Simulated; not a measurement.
How long does r²SCAN take for C5H6BFO?

C5H6BFO (SMILES COC1=CBC(F)=C1) has 14 atoms, and is taken here as neutral and with spin multiplicity 1. A run at the r²SCAN-D4/def2-SVP level (142 basis functions) needed 5.7 s, on 2 threads of an AMD EPYC 7R43 (Zen 3). Every run below took under ten seconds.

Neighbour distances include: C–F 1.35 Å, C–O 1.33 to 1.41 Å, C–C 1.33 to 1.49 Å, B–C 1.52 to 1.60 Å. Single points, run with an electronic-structure code. Hardware for each run: 2 threads of an AMD EPYC 7R43 (Zen 3).

Method     Basis                     Energy (hartree)  HOMO–LUMO gap (eV)  Wall time  Notes
r²SCAN-D4  def2-SVP (142 functions)  −393.48191        1.98                5.7 s      no search from other starts
HF         STO-3G (46 functions)     −386.71008        –                   0.73 s

No cost ratio is given, since the runs differ in settings.

The r²SCAN-D4/def2-SVP run was launched with:
    dft run input.yaml --threads 2 --pin off --max-ram 5220MiB --events-out events.jsonl --progress --plain --runs-dir runs

Each time is the wall time of a single run on a host shared with other jobs, which makes it rough. The program was a development build of December 2026, and later builds may differ in speed. Unless noted, its times include a search for a lower state from other starts. Results belong to these settings; their convergence is not shown here.
